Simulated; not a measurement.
# How long does r²SCAN take for CH3ClGeSi?

CH3ClGeSi has 7 atoms, and is taken here as neutral and with spin multiplicity 1. A run at the r²SCAN-D4/def2-SVP level (97 basis functions) took 2.0 s, on 2 threads of an Arm Neoverse V1. Every run below took under ten seconds.

Neighbour distances: Ge–Cl 2.26 Å, Ge–C 1.94 Å, Si–C 1.77 Å, C–H 1.08 Å. No bond of normal length joins CHClGeSi, H and H, which come within 0.79 Å. Single points, computed with an electronic-structure code. Each run used 2 threads of an Arm Neoverse V1.

| Method | Basis | Energy (hartree) | Wall time | Notes |
| --- | --- | --- | --- | --- |
| r²SCAN-D4 | def2-SVP (97 functions) | −2865.93097 | 2.0 s | no search from other starts |
| HF | STO-3G (44 functions) | −2830.97108 | 0.22 s |  |

No ratio is drawn from the two times, since the runs differ in settings.

The r²SCAN-D4/def2-SVP run was launched with `dft run input.yaml --threads 2 --pin off --max-ram 4350MiB --events-out events.jsonl --progress --plain --runs-dir runs`.

Times are wall-clock times, each measured once on a shared host, where other jobs can slow it. The program was a development build of December 2026, and later builds may differ in speed. Unless noted, its times include a search for a lower state from other starts. Results belong to these settings; their convergence is not shown here.
